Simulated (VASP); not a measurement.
# W3N4: results and run times by method

The system is a crystal of composition W3N4. A relaxation of cell and atoms at the r²SCAN level (7 atoms, 10×10×10 k mesh) took 59 min in VASP, with 1 MPI rank on a virtual AMD Turin.

Starting cell: 7 atoms, space group Pm-3m, edges of 4.122 Å, angles of 90°, 10.01 Å³ per atom. Relaxations of cell and atoms, computed with VASP 6.6.1. Settings: plane waves to 600 eV with PAW (N, W_sv); no spin polarisation.

| Method | k mesh | Relaxed volume (Å³/atom) | Gap (eV) | Wall time | Hardware |
| --- | --- | --- | --- | --- | --- |
| LDA | 6×6×6 | 10.36 | none | 2.0 min | 1 MPI rank, AMD EPYC (Zen 5) |
| PBE | 6×6×6 | 10.76 | none | 3.2 min | 1 MPI rank, AMD EPYC (Zen 5) |
| r²SCAN | 10×10×10 | 10.62 | none | 59 min | 1 MPI rank, virtual AMD Turin |

No ratio to PBE is drawn for r²SCAN, since the runs differ in hardware and settings. The time of r²SCAN includes a first step with PBE, which took 3.2 min. A busy host probably lengthened the run of r²SCAN.

Each step of the r²SCAN run was launched with `mpirun -np 1 vasp_std > vasp.out`.

Times are wall-clock times, each measured once on a shared host, where other jobs can slow it. Results belong to these settings; their convergence is not shown here.
